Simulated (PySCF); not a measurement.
# SmH2O: results and run times by method

SmH2O has 4 atoms, and is taken here with a charge of +2 and with spin multiplicity 1. A run at the B3LYP level (55 basis functions) needed 1.2 s in PySCF, on 2 threads of an Arm Neoverse V2, building on an earlier run. Every run below took under ten seconds.

Neighbour distances: Sm–O 2.44 Å, O–H 0.99 Å. Single points with forces, computed with PySCF 2.14.0. Settings: Sm lcecp-0-SVP with ECP52, O def2-SVP, H def2-SVP (55 functions); density fitting; 6 f electrons in the core, outside the multiplicity; started from an earlier run. Each run used 2 threads of an Arm Neoverse V2.

| Method | Energy (hartree) | HOMO–LUMO gap (eV) | Wall time |
| --- | --- | --- | --- |
| revPBE | −104.66544 | 5.98 | 1.3 s |
| M06-L | −104.66153 | 7.16 | 1.7 s |
| B3LYP | −104.66518 | 7.94 | 1.2 s |
| ωB97X | −104.65133 | 13.41 | 1.5 s |

No ratio to revPBE is drawn for M06-L, B3LYP or ωB97X, because of a start from an earlier run.

The B3LYP run was launched with `OMP_NUM_THREADS=2 python run.py`.

Each time is the wall time of a single run on a shared host, where other jobs can slow it. The results hold for the settings shown, and need not be converged.
